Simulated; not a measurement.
Timings for C5H8GeS: HF and r²SCAN

C5H8GeS (SMILES C=[C]1CC(=S)[CH2][GeH2]1) has 15 atoms, and is taken here as neutral and with spin multiplicity 1. A run at the r²SCAN-D4/def2-SVP level (160 basis functions) needed 2.6 s, on 4 threads of an Arm Neoverse V1.

Neighbour distances include: Ge–C 1.96 to 1.98 Å, C–S 1.63 Å, C–C 1.32 to 1.50 Å, Ge–H 1.50 Å. Single points, computed with an electronic-structure code. Each run used 4 threads of an Arm Neoverse V1.

Method     Basis                     Energy (hartree)  Wall time  Notes
r²SCAN-D4  def2-SVP (160 functions)  −2669.81329       2.6 s      no search from other starts
HF         STO-3G (60 functions)     −2636.57172       0.32 s

No cost ratio is given, since the runs differ in settings.

The r²SCAN-D4/def2-SVP run was launched with:
    dft run input.yaml --threads 4 --pin off --max-ram 7830MiB --events-out events.jsonl --progress --plain --runs-dir runs

Each time is the wall time of a single run on a host shared with other jobs, which makes it rough. The program was a development build of December 2026, and later builds may differ in speed. Unless noted, its times include a search for a lower state from other starts. The results hold for the settings shown, and need not be converged.
